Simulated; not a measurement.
# GeSiH3Br at 3 levels of theory: results, times and hardware

GeSiH3Br (SMILES [GeH3][Si]Br) has 6 atoms, and is taken here as neutral and with spin multiplicity 1. A run at the CCSD(T)/def2-TZVP level (151 basis functions) took 31 s, on 2 threads of an Intel Xeon Platinum 8259CL (Cascade Lake). Every run below took under a minute.

Neighbour distances: Si–Br 2.29 Å, Ge–Si 2.38 Å, Ge–H 1.50 to 1.51 Å. Single points, run with an electronic-structure code. Each run used 2 threads of an Intel Xeon Platinum 8259CL (Cascade Lake).

| Method | Basis | Energy (hartree) | HOMO–LUMO gap (eV) | Wall time | Notes |
| --- | --- | --- | --- | --- | --- |
| r²SCAN-D4 | def2-SVP (97 functions) | −4941.73434 | 1.79 | 1.7 s | no search from other starts |
| HF | STO-3G (48 functions) | −4883.78410 | – | 0.38 s |  |

No cost ratio is given, since the runs differ in settings.

Another geometry was used too. Neighbour distances: Si–Br 2.26 Å, Ge–Si 2.46 Å, Ge–H 1.54 Å. Single point, run with an electronic-structure code. Settings: def2-TZVP (151 functions). CCSD(T) (23 frozen orbitals) took 31 s on 2 threads of an Intel Xeon Platinum 8259CL (Cascade Lake). Result: energy −4939.14631 hartree, correlation energy −0.68193 hartree.

The CCSD(T)/def2-TZVP run was launched with `dft run input.yaml --threads 2 --pin off --max-ram 4350MiB --events-out events.jsonl --progress --plain --runs-dir runs`.

Each time is the wall time of a single run on a host shared with other jobs, which makes it rough. The program was a development build of December 2026, and later builds may differ in speed. Unless noted, its times include a search for a lower state from other starts. Results belong to these settings; their convergence is not shown here.
